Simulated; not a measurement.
What PBE and CCSD(T) cost for HgS2

HgS2 has 3 atoms, and is taken here with a charge of −1 and with spin multiplicity 4, which need not be its ground state. A run at the CCSD(T)/def2-TZVPD level (138 basis functions) needed 28 s, on 4 threads of an Arm Neoverse V1, building on an earlier run.

Neighbour distances: Hg–S 2.61 Å. Single points, run with an electronic-structure code. Settings: def2-TZVPD (138 functions); unrestricted; no search from other starts; core potential; started from an earlier run. Hardware for each run: 4 threads of an Arm Neoverse V1.

Method      Energy (hartree)  Correlation energy (hartree)  Wall time  Notes
PBE-D4      −949.60816        –                             2.4 s
revPBE-D4   −949.85329        –                             2.4 s
r²SCAN-D4   −949.91671        –                             13 s
PBE0-D4     −949.61374        –                             7.5 s
r²SCAN0-D4  −949.83963        –                             16 s
ωB97X-V     −949.71480        –                             23 s
RPA@PBE     −948.68420        −1.17355                      3.9 s      10 frozen orbitals
CCSD(T)     −948.39624        −0.80178                      28 s       10 frozen orbitals

No ratio to PBE-D4 is drawn for the higher levels, because of different settings or a start from an earlier run.

The CCSD(T) run was launched with:
    dft run in.yaml --threads 4 --pin off --events-out ev --progress --plain --max-ram 3916MiB

Times are wall-clock times, each measured once on a shared host, where other jobs can slow it. The program was a development build of December 2026, and later builds may differ in speed. Results belong to these settings; their convergence is not shown here.
